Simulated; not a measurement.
# Cs2GaP4H3O14: results and run times by method

The system is a periodic cell of composition Cs2GaP4H3O14. A run at the r²SCAN level (48 atoms, 5×3×2 k mesh) needed 1.7 min, on 4 threads of an Arm Neoverse V2.

Cell: 48 atoms, space group P2_1/c, edges of 5.076, 7.955 and 17.045 Å, angles of 90°, 100.2° and 90°, 14.11 Å³ per atom. Single points with forces, stress, populations and field gradients, run with an electronic-structure code. Settings: a 5×3×2 k mesh; no spin polarisation. Hardware for each run: 4 threads of an Arm Neoverse V2.

| Method | Basis | Gap (eV) | Pressure (GPa) | Largest force (eV/Å) | Wall time | Notes |
| --- | --- | --- | --- | --- | --- | --- |
| PBE | PAW, 420 eV | 5.17 | 1.8 | 0.018 | 59 s | also fields on a grid |
| r²SCAN | PAW, 500 eV | 5.84 | −2.7 | 0.676 | 1.7 min |  |

No ratio is drawn from the two times, since the runs differ in settings.

The r²SCAN run was launched with `dft run input.yaml --threads 4 --pin off --max-ram 8192MiB --backend cpu --events-out ev --progress --plain --runs-dir out`.

Times are wall-clock times, each measured once on a host shared with other jobs, which makes it rough. The times of the program are those of a development build of December 2026. Gaps are read on the k mesh, which can miss the band edges. The results hold for the settings shown, and need not be converged.
